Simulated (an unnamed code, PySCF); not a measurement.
# Timings for TiBr3F: PBE, CCSD(T) and more

TiBr3F (SMILES [F][Ti]([Br])([Br])[Br]) has 5 atoms, and is taken here as neutral and with spin multiplicity 1. A run at the CCSD(T)/def2-SVP level (141 basis functions) needed 23 s in the unnamed code, on 4 threads of an Intel Xeon Platinum 8488C (Sapphire Rapids).

Neighbour distances: Ti–Br 2.32 Å, Ti–F 1.73 Å. Single points, computed with the unnamed code. Each one ran with 4 threads of an Intel Xeon Platinum 8488C (Sapphire Rapids).

| Method | Basis | Energy (hartree) | Correlation energy (hartree) | HOMO–LUMO gap (eV) | Dipole (D) | Wall time | Notes |
| --- | --- | --- | --- | --- | --- | --- | --- |
| LDA | def2-TZVPP (239 functions) | −8658.79928 | – | 3.08 | – | 1.4 s |  |
| BLYP-D4 | def2-TZVPP (239 functions) | −8672.23969 | – | 3.09 | – | 2.4 s |  |
| B97M-V | def2-TZVPP (239 functions) | −8670.47640 | – | 3.52 | – | 8.0 s |  |
| r²SCAN-D4 | def2-TZVPP (239 functions) | −8672.01258 | – | 3.46 | 0.36 | 6.0 s | also forces |
| HSE06-D4 | def2-TZVPP (239 functions) | −8670.92008 | – | 4.35 | – | 5.5 s |  |
| PBE0-D4 | def2-TZVPP (239 functions) | −8670.91845 | – | 5.11 | – | 4.8 s |  |
| ωB97X-V | def2-TZVPP (239 functions) | −8671.22440 | – | 9.34 | – | 10 s |  |
| B2PLYP | def2-TZVPP (239 functions) | −8670.75049 | – | – | – | 8.0 s | 33 frozen orbitals |
| MP2 | def2-TZVPP (239 functions) | −8666.91531 | −1.51975 | – | – | 6.5 s | 33 frozen orbitals |
| RPA@PBE | def2-TZVPP (239 functions) | −8667.51569 | −2.25218 | – | – | 5.5 s | 33 frozen orbitals |
| CCSD(T) | def2-SVP (141 functions) | −8665.42681 | −1.23903 | – | – | 23 s | 33 frozen orbitals |

With matching settings and hardware, B2PLYP/def2-TZVPP took about 5.7 times as long as LDA/def2-TZVPP, MP2/def2-TZVPP about 4.7 times and RPA@PBE/def2-TZVPP about 3.9 times. No ratio to LDA/def2-TZVPP is drawn for r²SCAN-D4/def2-TZVPP or CCSD(T)/def2-SVP, since the runs differ in settings.

Neighbour distances: Ti–Br 2.32 Å, Ti–F 1.73 Å. Single points, run with PySCF 2.14.0. Settings: def2-TZVPP (239 functions); density fitting. Each one ran with 2 threads of an Intel Xeon Platinum 8488C (Sapphire Rapids).

| Method | Energy (hartree) | HOMO–LUMO gap (eV) | Dipole (D) | Notes |
| --- | --- | --- | --- | --- |
| PBE-D4 | −8670.65912 | 3.14 | 0.38 |  |
| r²SCAN-D4 | −8672.01231 | 3.46 | 0.36 |  |
| B3LYP-D4 | −8672.21666 | 4.65 | 0.46 |  |
| PBE-QIDH | −8669.73737 | – | – | 48 frozen orbitals |

The CCSD(T)/def2-SVP run was launched with `dft run in.yaml --threads 4 --pin off --events-out ev --progress --plain --max-ram 11315MiB`.

Times are wall-clock times, each measured once on a host shared with other jobs, which makes it rough. The times of the unnamed code are those of a development build of December 2026. Unless noted, its times include a search for a lower state from other starts. Results belong to these settings; their convergence is not shown here.
